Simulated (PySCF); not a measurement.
# What PBE and B3LYP cost for CH5NSSi

CH5NSSi (SMILES [H]N=C[SiH2]S) has 9 atoms, and is taken here as neutral and with spin multiplicity 1. An NMR calculation at the B3LYP/pcSseg-2 level (228 basis functions) finished in 17 s in PySCF, on 1 thread of an Arm Neoverse V1. Every run below took under a minute.

Neighbour distances include: Si–S 2.15 Å, Si–C 1.90 Å, C–N 1.27 Å, S–H 1.35 Å. NMR calculations, run with PySCF 2.14.0 (with in-house routines). Settings: pcSseg-2 (228 functions); density fitting. Hardware for each run: 1 thread of an Arm Neoverse V1.

| Method | Mean C shielding (ppm) | Mean H shielding (ppm) | HOMO–LUMO gap (eV) | Wall time |
| --- | --- | --- | --- | --- |
| KT3 | −3.5 | 25.36 | 3.77 | 25 s |
| PBE | −20.6 | 24.88 | 3.54 | 24 s |
| B3LYP | −22.3 | 25.24 | 5.50 | 17 s |
| PBE0 | −17.0 | 24.97 | 5.93 | 15 s |
| ωB97X-D | −17.6 | 25.13 | 9.62 | 23 s |

With matching settings and hardware, B3LYP took about 0.71 times as long as PBE. A ratio under one can come from fewer iterations or a quieter host. No ratio to PBE is drawn for PBE0 or ωB97X-D, because of possibly different loads on the hosts.

Times are wall-clock times, each measured once on a shared host, where other jobs can slow it. The results hold for the settings shown, and need not be converged.
